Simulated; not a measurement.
# How long does B3LYP take for TaNH4OClF3?

TaNH4OClF3 has 11 atoms, and is taken here as neutral and with spin multiplicity 1. A geometry optimisation at the B3LYP-D4/def2-SVP level (140 basis functions) finished in 43 s, on 4 threads of an Arm Neoverse V1. Every run below took under a minute.

Neighbour distances at the start include: Ta–Cl 2.37 Å, Ta–F 1.88 to 1.89 Å, Ta–O 1.98 Å, Ta–N 1.96 Å. No bond of normal length joins TaNH3OClF2 and HF, which come within 2.20 Å. Geometry optimisation, computed with an electronic-structure code. Settings: def2-SVP (140 functions); core potential. B3LYP-D4 took 43 s on 4 threads of an Arm Neoverse V1. Result: energy −949.00610 hartree, dipole 4.34 D.

Neighbour distances at the start include: Ta–Cl 2.32 Å, Ta–F 1.91 Å, Ta–O 1.90 Å, Ta–N 2.11 Å. No bond of normal length joins TaNH3OClF2 and HF, which come within 2.25 Å. Geometry optimisation, computed with an electronic-structure code. Settings: def2-SVP (140 functions); core potential. revPBE took 24 s on 4 threads of an Intel Xeon Platinum 8488C (Sapphire Rapids). Result: energy −948.79562 hartree, dipole 2.68 D.

The B3LYP-D4 run was launched with `dft run input.yaml --threads 4 --pin off --max-ram 5120MiB --backend cpu --events-out ev --progress --plain --runs-dir out`.

Each time is the wall time of a single run on a host shared with other jobs, which makes it rough. The program was a development build of December 2026, and later builds may differ in speed. Unless noted, its times include a search for a lower state from other starts. The results hold for the settings shown, and need not be converged.
